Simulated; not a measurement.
# The cost of calculations on CH3AlFO2

CH3AlFO2 has 8 atoms, and is taken here as neutral and with spin multiplicity 2. A run at the r²SCAN-D4/def2-SVP level (89 basis functions) needed 1.3 s, on 2 threads of an Intel Xeon 6975P-C (Granite Rapids). Every run below took under ten seconds.

Neighbour distances include: Al–F 1.65 Å, Al–O 1.74 Å, Al–C 2.14 Å, C–O 1.35 to 1.36 Å. Single points, run with an electronic-structure code. Settings: unrestricted. Each run used 2 threads of an Intel Xeon 6975P-C (Granite Rapids).

| Method | Basis | Energy (hartree) | Wall time | Notes |
| --- | --- | --- | --- | --- |
| r²SCAN-D4 | def2-SVP (89 functions) | −532.22474 | 1.3 s | no search from other starts |
| HF | STO-3G (32 functions) | −523.91052 | 0.20 s |  |

No ratio is drawn from the two times, since the runs differ in settings.

The r²SCAN-D4/def2-SVP run was launched with `dft run input.yaml --threads 2 --pin off --max-ram 4350MiB --events-out events.jsonl --progress --plain --runs-dir runs`.

Each time is the wall time of a single run on a host shared with other jobs, which makes it rough. The times of the program are those of a development build of December 2026. Unless noted, its times include a search for a lower state from other starts. Results belong to these settings; their convergence is not shown here.
